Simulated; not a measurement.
# CGe5: results and run times by method

CGe5 has 6 atoms, and is taken here with a charge of +1 and with spin multiplicity 2. A run at the PBE0-D4/def2-TZVP level (271 basis functions) took 99 s, on 4 threads of an Intel Xeon 6975P-C (Granite Rapids). Every run below took under five minutes.

Neighbour distances: Ge–Ge 2.61 to 2.74 Å, Ge–C 2.00 to 2.43 Å. Single points, run with an electronic-structure code. Settings: def2-TZVP (271 functions); unrestricted; no search from other starts. Each run used 4 threads of an Intel Xeon 6975P-C (Granite Rapids).

| Method | Energy (hartree) | Wall time | Notes |
| --- | --- | --- | --- |
| PBE-D4 | −10421.33565 | 7.0 s | started from an earlier run |
| PBE0-D4 | −10421.56915 | 99 s |  |
| r²SCAN0-D4 | −10422.73167 | 29 s | started from an earlier run |

No ratio to PBE-D4 is drawn for PBE0-D4 or r²SCAN0-D4, because of different settings or a start from an earlier run.

The PBE0-D4 run was launched with `dft run in.yaml --threads 4 --pin off --events-out ev --progress --plain --max-ram 4787MiB`.

Each time is the wall time of a single run on a host shared with other jobs, which makes it rough. The program was a development build of December 2026, and later builds may differ in speed. The results hold for the settings shown, and need not be converged.
